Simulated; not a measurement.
# What PBE and MP2 cost for C36H20MnN4

C36H20MnN4 has 61 atoms, and is taken here as neutral and with spin multiplicity 2. A run at the MP2/def2-SVP level (691 basis functions) needed 46 s, on one NVIDIA H100 GPU and 4 threads of an AMD EPYC 7R13 (Zen 3), building on an earlier run.

Neighbour distances: Mn–N 2.02 to 2.03 Å, C–N 1.39 Å, C–C 1.39 to 1.45 Å, C–H 1.10 Å. Single points, run with an electronic-structure code. Settings: unrestricted; no search from other starts. Hardware for each run: one NVIDIA H100 GPU and 4 threads of an AMD EPYC 7R13 (Zen 3).

| Method | Basis | Energy (hartree) | Correlation energy (hartree) | Wall time | Notes |
| --- | --- | --- | --- | --- | --- |
| PBE-D4 | def2-TZVP (1405 functions) | −2752.52787 | – | 59 s | density fitting; started from an earlier run |
| r²SCAN-D4 | def2-TZVP (1405 functions) | −2753.76677 | – | 81 s | density fitting; started from an earlier run |
| HF | STO-3G (238 functions) | −2711.11318 | – | 15 s |  |
| B3LYP-D4 | def2-TZVP (1405 functions) | −2754.80607 | – | 41 s | density fitting; started from an earlier run |
| BHLYP-D4 | def2-TZVP (1405 functions) | −2753.69749 | – | 61 s | density fitting; started from an earlier run |
| PBE0-D4 | def2-TZVP (1405 functions) | −2752.60544 | – | 63 s | density fitting; started from an earlier run |
| MP2 | def2-SVP (691 functions) | −2746.58573 | −5.28722 | 46 s | 45 frozen orbitals; started from an earlier run |

No ratio to PBE-D4/def2-TZVP is drawn for the higher levels, because of different settings or a start from an earlier run. ⟨S²⟩ of the unrestricted determinant reaches 7.94, against 0.75 for a pure spin state.

The MP2/def2-SVP run was launched with `dft run in.yaml --threads 4 --pin off --events-out ev --progress --plain --max-ram 46080MiB --backend cuda --devices 0, --max-vram 37GiB`.

Times are wall-clock times, each measured once on a shared host, where other jobs can slow it. Other jobs may have used the GPU too. The program was a development build of December 2026, and later builds may differ in speed. Results belong to these settings; their convergence is not shown here.
